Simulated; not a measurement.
# How long does CCSD(T) take for C2H6FNOSi?

C2H6FNOSi (SMILES C=NC(F)O[SiH3]) has 12 atoms, and is taken here as neutral and with spin multiplicity 1. A run at the CCSD(T)/def2-TZVPP level (281 basis functions) finished in 5.7 min, on 4 threads of an Arm Neoverse V1. Every run below took under ten minutes.

Neighbour distances include: Si–O 1.67 Å, C–F 1.38 Å, C–O 1.37 Å, C–N 1.26 to 1.43 Å. Single points, computed with an electronic-structure code. Each run used 4 threads of an Arm Neoverse V1.

| Method | Basis | Energy (hartree) | Correlation energy (hartree) | HOMO–LUMO gap (eV) | Dipole (D) | Wall time | Notes |
| --- | --- | --- | --- | --- | --- | --- | --- |
| PBE-D4 | def2-TZVPP (281 functions) | −598.78967 | – | 4.41 | 1.98 | 3.1 s | also forces |
| r²SCAN-D4 | def2-TZVPP (281 functions) | −599.09729 | – | 4.94 | 2.06 | 6.0 s | also forces |
| PBE0-D4 | def2-TZVPP (281 functions) | −598.82612 | – | 7.02 | – | 3.7 s |  |
| ωB97M-V | def2-TZVPP (281 functions) | −599.15539 | – | 11.57 | 2.17 | 14 s | also forces |
| ωB97X-V | def2-TZVPP (281 functions) | −599.13478 | – | 11.80 | – | 9.5 s |  |
| B2PLYP | def2-TZVPP (281 functions) | −598.94400 | – | – | – | 8.0 s | 10 frozen orbitals |
| MP2 | def2-QZVPP (535 functions) | −598.30704 | −1.21637 | – | – | 31 s | 10 frozen orbitals |
| CCSD(T) | def2-TZVPP (281 functions) | −598.27965 | −1.21212 | – | – | 5.7 min | 10 frozen orbitals |

With matching settings and hardware, r²SCAN-D4/def2-TZVPP took about 2.0 times as long as PBE-D4/def2-TZVPP, and ωB97M-V/def2-TZVPP about 4.6 times. No ratio to PBE-D4/def2-TZVPP is drawn for the other higher levels, since the runs differ in settings.

The CCSD(T)/def2-TZVPP run was launched with `dft run in.yaml --threads 4 --pin off --events-out ev --progress --plain --max-ram 10444MiB`.

Each time is the wall time of a single run on a shared host, where other jobs can slow it. The program was a development build of December 2026, and later builds may differ in speed. Unless noted, its times include a search for a lower state from other starts. Results belong to these settings; their convergence is not shown here.
